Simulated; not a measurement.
# What HF and r²SCAN cost for GeSiH2O2Br

GeSiH2O2Br has 7 atoms, and is taken here with a charge of +1 and with spin multiplicity 1. A run at the r²SCAN-D4/def2-SVP level (120 basis functions) took 1.3 s, on 2 threads of an Intel Xeon 6975P-C (Granite Rapids). Every run below took under ten seconds.

Neighbour distances include: Si–Br 2.14 Å, Ge–Si 2.83 Å, Ge–O 1.70 Å, Si–O 1.69 Å. Single points, computed with an electronic-structure code. Each run used 2 threads of an Intel Xeon 6975P-C (Granite Rapids).
- r²SCAN-D4 (def2-SVP, 120 functions; no search from other starts): 1.3 s; energy −5091.29483 hartree, HOMO–LUMO gap 3.74 eV
- HF (STO-3G, 57 functions): 0.28 s; energy −5030.83830 hartree

No cost ratio is given, since the runs differ in settings.

The r²SCAN-D4/def2-SVP run was launched with `dft run input.yaml --threads 2 --pin off --max-ram 4350MiB --events-out events.jsonl --progress --plain --runs-dir runs`.

Times are wall-clock times, each measured once on a host shared with other jobs, which makes it rough. The program was a development build of December 2026, and later builds may differ in speed. Unless noted, its times include a search for a lower state from other starts. Results belong to these settings; their convergence is not shown here.
